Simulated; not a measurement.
# The cost of calculations on CH5FGeOS

CH5FGeOS (SMILES [OH][GeH2][S]CF) has 10 atoms, and is taken here as neutral and with spin multiplicity 1. A run at the CCSD(T)/def2-TZVPP level (253 basis functions) needed 2.6 min, on 4 threads of an Intel Xeon Platinum 8488C (Sapphire Rapids). Every run below took under five minutes.

Neighbour distances include: Ge–S 2.23 Å, Ge–O 1.77 Å, C–S 1.80 Å, C–F 1.38 Å. Single points, computed with an electronic-structure code. Hardware for each run: 4 threads of an Intel Xeon Platinum 8488C (Sapphire Rapids).

| Method | Basis | Energy (hartree) | Correlation energy (hartree) | HOMO–LUMO gap (eV) | Dipole (D) | Wall time | Notes |
| --- | --- | --- | --- | --- | --- | --- | --- |
| LDA | def2-TZVPP (253 functions) | −2685.43731 | – | 5.22 | – | 1.1 s |  |
| BLYP-D4 | def2-TZVPP (253 functions) | −2691.54571 | – | 5.26 | – | 1.6 s |  |
| B97M-V | def2-TZVPP (253 functions) | −2690.97204 | – | 5.91 | – | 6.0 s |  |
| r²SCAN-D4 | def2-TZVPP (253 functions) | −2691.38467 | – | 5.88 | 2.13 | 3.2 s | also forces |
| HSE06-D4 | def2-TZVPP (253 functions) | −2690.88518 | – | 6.68 | – | 3.0 s |  |
| LC-ωPBE | def2-TZVPP (253 functions) | −2691.01228 | – | 12.39 | – | 2.2 s |  |
| PBE0-D4 | def2-TZVPP (253 functions) | −2690.90208 | – | 7.46 | – | 2.9 s |  |
| PBE-QIDH | def2-TZVPP (253 functions) | −2690.45681 | – | – | – | 6.5 s | 17 frozen orbitals |
| MP2 | def2-QZVPP (480 functions) | −2689.61299 | −1.42916 | – | – | 19 s | 17 frozen orbitals |
| RPA@PBE | def2-TZVPP (253 functions) | −2689.76288 | −1.72433 | – | – | 3.9 s | 17 frozen orbitals |
| CCSD(T) | def2-TZVPP (253 functions) | −2689.28802 | −1.16756 | – | – | 2.6 min | 17 frozen orbitals |

On like hardware and at like settings, PBE-QIDH/def2-TZVPP took about 5.9 times as long as LDA/def2-TZVPP, RPA@PBE/def2-TZVPP about 3.6 times and CCSD(T)/def2-TZVPP about 140 times. No ratio to LDA/def2-TZVPP is drawn for r²SCAN-D4/def2-TZVPP or MP2/def2-QZVPP, since the runs differ in settings.

The CCSD(T)/def2-TZVPP run was launched with `dft run in.yaml --threads 4 --pin off --events-out ev --progress --plain --max-ram 10444MiB`.

Times are wall-clock times, each measured once on a shared host, where other jobs can slow it. The program was a development build of December 2026, and later builds may differ in speed. Unless noted, its times include a search for a lower state from other starts. The results hold for the settings shown, and need not be converged.
